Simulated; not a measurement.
# Timings for MgAlHF: PBE, CCSD(T) and more

MgAlHF has 4 atoms, and is taken here as neutral and with spin multiplicity 2. A run at the CCSD(T)/def2-TZVPP level (119 basis functions) needed 13 s, on 2 threads of an Intel Xeon Platinum 8488C (Sapphire Rapids). Every run below took under a minute.

Neighbour distances: Mg–Al 2.72 Å, Mg–F 1.76 Å, Al–H 1.61 Å. Single points, run with an electronic-structure code. Settings: def2-TZVPP (119 functions); unrestricted. Each run used 2 threads of an Intel Xeon Platinum 8488C (Sapphire Rapids).
- PBE-D4: 2.3 s; energy −542.66630 hartree
- r²SCAN-D4: 6.0 s; energy −542.92328 hartree
- B3LYP-D4: 2.2 s; energy −543.06963 hartree
- PBE0-D4: 2.1 s; energy −542.70509 hartree
- ωB97M-V: 6.5 s; energy −542.95893 hartree
- CCSD(T) (7 frozen orbitals): 13 s; energy −542.17055 hartree, correlation energy −0.54045 hartree

No ratio to PBE-D4 is drawn for the higher levels, because of different settings or searches for a lower state.

The CCSD(T) run was launched with `dft run in.yaml --threads 2 --pin off --events-out ev --progress --plain --max-ram 4352MiB`.

Each time is the wall time of a single run on a shared host, where other jobs can slow it. The program was a development build of December 2026, and later builds may differ in speed. Unless noted, its times include a search for a lower state from other starts. The results hold for the settings shown, and need not be converged.
